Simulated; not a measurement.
# ZnO7 at 2 levels of theory: results, times and hardware

The system is a crystal of composition ZnO7. A run at the r²SCAN level (16 atoms, 8×8×2 k mesh) took 4.1 min, on 1 thread of an Intel Xeon at 2.7 GHz.

Cell: 16 atoms, space group P4/nmm, edges of 3.954, 3.954 and 16.921 Å, angles of 90°, 16.53 Å³ per atom. Single points with forces, stress and populations, run with an electronic-structure code. Settings: an 8×8×2 k mesh; spin-polarised. Each one ran with 1 thread of an Intel Xeon at 2.7 GHz.

| Method | Basis | Gap (eV) | Pressure (GPa) | Largest force (eV/Å) | Wall time | Notes |
| --- | --- | --- | --- | --- | --- | --- |
| PBE | PAW, 420 eV | none | 0.0 | 0.001 | 6.1 min | also bands on a path, DOS and fields on a grid |
| r²SCAN | PAW, 500 eV | none | −2.6 | 0.840 | 4.1 min |  |

No cost ratio is given, since the runs differ in settings.

The r²SCAN run was launched with `dft run input.yaml --threads 1 --pin off --max-ram 2560MiB --backend cpu --events-out ev --progress --plain --runs-dir out`.

Each time is the wall time of a single run on a shared host, where other jobs can slow it. The times of the program are those of a development build of December 2026. With spin, its times can include a search for a lower state. Some runs may not have reached the lowest state. Results belong to these settings; their convergence is not shown here.
